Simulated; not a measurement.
# The cost of calculations on CH3BCu

CH3BCu has 6 atoms, and is taken here with a charge of +1 and with spin multiplicity 3, which need not be its ground state. A run at the PBE0/def2-TZVPD level (149 basis functions) finished in 19 s, on 2 threads of an Arm Neoverse V1.

Neighbour distances include: Cu–C 2.03 Å, Cu–B 2.34 Å, B–C 1.41 Å, C–H 1.09 Å. Single point, run with an electronic-structure code. Settings: def2-TZVPD (149 functions); unrestricted. PBE0 took 19 s on 2 threads of an Arm Neoverse V1. Result: energy −1704.53911 hartree.

Another geometry was used too. Neighbour distances include: Cu–C 2.03 Å, Cu–B 2.09 Å, B–C 1.41 Å, C–H 1.09 Å. Single point, computed with an electronic-structure code. Settings: def2-SVP (74 functions); unrestricted; no search from other starts. r²SCAN-D4 took 3.0 s on 2 threads of an Arm Neoverse V1. Result: energy −1704.49480 hartree.

The PBE0/def2-TZVPD run was launched with `dft run input.yaml --threads 2 --pin off --max-ram 4350MiB --events-out events.jsonl --progress --plain --runs-dir runs`.

Times are wall-clock times, each measured once on a shared host, where other jobs can slow it. The times of the program are those of a development build of December 2026. Unless noted, its times include a search for a lower state from other starts. Results belong to these settings; their convergence is not shown here.
